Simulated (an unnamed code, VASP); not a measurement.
# TiGeSe3: PBEsol and r²SCAN

The system is a crystal of composition TiGeSe3. A relaxation of cell and atoms at the r²SCAN+rVV10 level (5 atoms, 6×6×6 k mesh) finished in 3.4 min in the unnamed code, on 2 threads of an Intel Xeon at 2.5 GHz (Skylake/Cascade Lake).

Starting cell: 5 atoms, space group Pm-3m, edges of 4.830 Å, angles of 90°, 22.54 Å³ per atom. Relaxation of cell and atoms, run with the unnamed code. Further output: fields on a grid. Settings: plane waves to 500 eV with PAW; a 6×6×6 k mesh; no spin polarisation. r²SCAN+rVV10 took 3.4 min on 2 threads of an Intel Xeon at 2.5 GHz (Skylake/Cascade Lake). Result: relaxed volume 22.90 Å³/atom, no gap.

The cell is the same as at the start above. Single point with fields on a grid, computed with VASP 6.6.1. Settings: plane waves to 500 eV with PAW (Ge_d, Se, Ti_sv); a 4×4×4 k mesh; no spin polarisation; PBEsol. Result: no gap, pressure 0.2 GPa.

The r²SCAN+rVV10 run was launched with `dft run input.yaml --threads 2 --pin off --max-ram 2211MiB --backend cpu --events-out ev --progress --plain --runs-dir out`.

Each time is the wall time of a single run on a host shared with other jobs, which makes it rough. The times of the unnamed code are those of a development build of December 2026. Results belong to these settings; their convergence is not shown here.
